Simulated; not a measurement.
The cost of calculations on GaBNH3

GaBNH3 has 6 atoms, and is taken here with a charge of +1 and with spin multiplicity 2. A run at the CCSD(T)/def2-TZVPP level (152 basis functions) took 94 s, on 2 threads of an Arm Neoverse V1. Every run below took under five minutes.

Neighbour distances include: Ga–N 1.95 Å, Ga–B 2.01 Å, B–N 1.37 Å, Ga–H 1.56 Å. Single points, computed with an electronic-structure code. Settings: unrestricted. Each one ran with 2 threads of an Arm Neoverse V1.

Method     Basis                       Energy (hartree)  Correlation energy (hartree)  Wall time  Notes
PBE-D4     def2-TZVPP (152 functions)  −2005.56554       –                             2.8 s
r²SCAN-D4  def2-TZVPP (152 functions)  −2005.90386       –                             6.5 s
B3LYP-D4   def2-TZVPP (152 functions)  −2006.02165       –                             4.2 s
PBE0-D4    def2-TZVPP (152 functions)  −2005.60828       –                             4.0 s
ωB97M-V    def2-TZVPP (152 functions)  −2005.81885       –                             13 s
B2PLYP     def2-TZVPP (152 functions)  −2005.52626       –                             12 s       11 frozen orbitals
MP2        def2-QZVPP (293 functions)  −2004.66449       −0.76406                      38 s       11 frozen orbitals
CCSD(T)    def2-TZVPP (152 functions)  −2004.39250       −0.53619                      94 s       11 frozen orbitals

No ratio to PBE-D4/def2-TZVPP is drawn for the higher levels, because of different settings or searches for a lower state.

The CCSD(T)/def2-TZVPP run was launched with:
    dft run in.yaml --threads 2 --pin off --events-out ev --progress --plain --max-ram 4352MiB

Times are wall-clock times, each measured once on a shared host, where other jobs can slow it. The times of the program are those of a development build of December 2026. Unless noted, its times include a search for a lower state from other starts. Results belong to these settings; their convergence is not shown here.
